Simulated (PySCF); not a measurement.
# The cost of calculations on C6H14OSi

C6H14OSi (SMILES CO[SiH2]C1CCCC1) has 22 atoms, and is taken here as neutral and with spin multiplicity 1. An NMR calculation at the PBE0/pcSseg-1 level (213 basis functions) needed 79 s in PySCF, on 1 thread of an Arm Neoverse N1.

Neighbour distances include: Si–O 1.67 Å, Si–C 1.87 Å, C–O 1.40 Å, C–C 1.53 to 1.55 Å. NMR calculations, computed with PySCF 2.14.0 (with in-house routines). Settings: pcSseg-1 (213 functions); density fitting. Each run used 1 thread of an Arm Neoverse N1.
- PBE0 (also field gradients): 79 s; mean C shielding 151.8 ppm, mean H shielding 28.93 ppm, HOMO–LUMO gap 8.74 eV
- ωB97X-D: 97 s; mean C shielding 152.3 ppm, mean H shielding 29.08 ppm, HOMO–LUMO gap 12.44 eV

No ratio is drawn from the two times, since the runs differ in settings.

Times are wall-clock times, each measured once on a host shared with other jobs, which makes it rough. The results hold for the settings shown, and need not be converged.
